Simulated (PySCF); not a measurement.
# Timings for C2N2Pb: TPSS and r²SCAN

C2N2Pb has 5 atoms, and is taken here with a charge of +2 and with spin multiplicity 1. A run at the r²SCAN level (82 basis functions) took 4.2 s in PySCF, on 2 threads of an Arm Neoverse V2, building on an earlier run. Every run below took under ten seconds.

Neighbour distances: Pb–C 2.06 Å, C–N 1.17 Å. Single points with forces, computed with PySCF 2.14.0. Settings: Pb def2-SVP with ECP60, C def2-SVP, N def2-SVP (82 functions); density fitting; started from an earlier run. Each run used 2 threads of an Arm Neoverse V2.

| Method | Energy (hartree) | HOMO–LUMO gap (eV) | Wall time |
| --- | --- | --- | --- |
| TPSS | −377.40648 | 3.00 | 4.6 s |
| r²SCAN | −377.39076 | 3.21 | 4.2 s |

No ratio is drawn from the two times, because of a start from an earlier run.

The r²SCAN run was launched with `OMP_NUM_THREADS=2 python run.py`.

Each time is the wall time of a single run on a host shared with other jobs, which makes it rough. Results belong to these settings; their convergence is not shown here.
